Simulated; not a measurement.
Timings for C3H7AlS: PBE, CCSD(T) and more

C3H7AlS has 12 atoms, and is taken here as neutral and with spin multiplicity 1. A run at the CCSD(T)/def2-TZVPP level (275 basis functions) took 2.7 min, on 4 threads of an Arm Neoverse V2. Every run below took under five minutes.

Neighbour distances include: C–S 1.76 Å, Al–C 2.01 to 2.23 Å, C–C 1.36 to 1.46 Å, S–H 1.34 Å. Single points, run with an electronic-structure code. Each run used 4 threads of an Arm Neoverse V2.

Method     Basis                       Energy (hartree)  Correlation energy (hartree)  HOMO–LUMO gap (eV)  Dipole (D)  Wall time  Notes
PBE-D4     def2-TZVPP (275 functions)  −758.71402        –                             3.67                1.86        2.4 s      also forces
r²SCAN-D4  def2-TZVPP (275 functions)  −759.05325        –                             4.04                1.94        4.9 s      also forces
B3LYP-D4   def2-TZVPP (275 functions)  −759.24102        –                             5.19                1.84        4.7 s      also forces
PBE0-D4    def2-TZVPP (275 functions)  −758.78547        –                             5.59                –           3.0 s
ωB97X-V    def2-TZVPP (275 functions)  −759.04226        –                             9.81                –           8.5 s
B2PLYP     def2-TZVPP (275 functions)  −758.81849        –                             –                   –           6.5 s      13 frozen orbitals
MP2        def2-QZVPP (521 functions)  −757.98817        −0.81740                      –                   –           27 s       13 frozen orbitals
CCSD(T)    def2-TZVPP (275 functions)  −758.00228        −0.85530                      –                   –           2.7 min    13 frozen orbitals

With matching settings and hardware, r²SCAN-D4/def2-TZVPP took about 2.0 times as long as PBE-D4/def2-TZVPP, and B3LYP-D4/def2-TZVPP about 2.0 times. No ratio to PBE-D4/def2-TZVPP is drawn for the other higher levels, since the runs differ in settings.

The CCSD(T)/def2-TZVPP run was launched with:
    dft run in.yaml --threads 4 --pin off --events-out ev --progress --plain --max-ram 10444MiB

Each time is the wall time of a single run on a shared host, where other jobs can slow it. The program was a development build of December 2026, and later builds may differ in speed. Unless noted, its times include a search for a lower state from other starts. The results hold for the settings shown, and need not be converged.
